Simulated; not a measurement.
# The cost of calculations on Al10P10

The system is a slab of composition Al10P10. A run at the HSE06 level (20 atoms, 6×4×1 k mesh) needed 9.4 min, on 4 threads of an AMD EPYC 7R43 (Zen 3). Every run below took under ten minutes.

Cell: 20 atoms, edges of 3.859, 6.345 and 28.482 Å, angles of 90°. Single points with fields on a grid, computed with an electronic-structure code. Settings: plane waves to 420 eV with PAW (an earlier set); no spin polarisation. Hardware for each run: 4 threads of an AMD EPYC 7R43 (Zen 3).
- PBEsol (12×8×1 mesh; also forces): 62 s; gap 1.73 eV
- HSE06 (6×4×1 mesh): 9.4 min; gap 2.52 eV

No cost ratio is given, since the runs differ in settings.

The HSE06 run was launched with `dft run input.yaml --threads 4 --pin off --max-ram 10240MiB --backend cpu --events-out ev --progress --plain --runs-dir out`.

Times are wall-clock times, each measured once on a host shared with other jobs, which makes it rough. The program was a development build of December 2026, and later builds may differ in speed. Gaps lie between the cell's highest filled and lowest empty level on the k mesh. The results hold for the settings shown, and need not be converged.
